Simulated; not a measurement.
# C3H7NSeSi at 2 levels of theory: results, times and hardware

C3H7NSeSi (SMILES C=NC(=C)[Se][SiH3]) has 13 atoms, and is taken here as neutral and with spin multiplicity 1. A run at the r²SCAN-D4/def2-SVP level (141 basis functions) took 2.2 s, on 4 threads of an Arm Neoverse V1. Every run below took under ten seconds.

Neighbour distances include: Si–Se 2.30 Å, C–Se 1.91 Å, C–N 1.26 to 1.38 Å, C–C 1.33 Å. Single points, computed with an electronic-structure code. Each run used 4 threads of an Arm Neoverse V1.
- r²SCAN-D4 (def2-SVP, 141 functions; no search from other starts): 2.2 s; energy −2863.64135 hartree
- HF (STO-3G, 54 functions): 0.24 s; energy −2829.12836 hartree

No cost ratio is given, since the runs differ in settings.

The r²SCAN-D4/def2-SVP run was launched with `dft run input.yaml --threads 4 --pin off --max-ram 7830MiB --events-out events.jsonl --progress --plain --runs-dir runs`.

Times are wall-clock times, each measured once on a host shared with other jobs, which makes it rough. The program was a development build of December 2026, and later builds may differ in speed. Unless noted, its times include a search for a lower state from other starts. Results belong to these settings; their convergence is not shown here.
